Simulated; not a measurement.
# How long does PBE0 take for BGeNHF3?

BGeNHF3 (SMILES [F][Ge-]=[NH+]B(F)F) has 7 atoms, and is taken here as neutral and with spin multiplicity 3, which need not be its ground state. A run at the PBE0/def2-TZVPD level (257 basis functions) took 8.7 s, on 2 threads of an Intel Xeon 6975P-C (Granite Rapids).

Neighbour distances include: Ge–F 1.76 Å, Ge–N 1.85 Å, B–F 1.32 to 1.33 Å, B–N 1.41 Å. Single point, run with an electronic-structure code. Settings: def2-TZVPD (257 functions); unrestricted. PBE0 took 8.7 s on 2 threads of an Intel Xeon 6975P-C (Granite Rapids). Result: energy −2456.37089 hartree.

Another geometry was used too. Neighbour distances include: Ge–F 1.81 Å, Ge–N 1.87 Å, B–F 1.32 to 1.34 Å, B–N 1.39 Å. Single point, computed with an electronic-structure code. Settings: def2-SVP (107 functions); unrestricted; no search from other starts. r²SCAN-D4 took 1.8 s on 2 threads of an Intel Xeon 6975P-C (Granite Rapids). Result: energy −2456.10665 hartree.

The PBE0/def2-TZVPD run was launched with `dft run input.yaml --threads 2 --pin off --max-ram 4350MiB --events-out events.jsonl --progress --plain --runs-dir runs`.

Each time is the wall time of a single run on a shared host, where other jobs can slow it. The times of the program are those of a development build of December 2026. Unless noted, its times include a search for a lower state from other starts. Results belong to these settings; their convergence is not shown here.
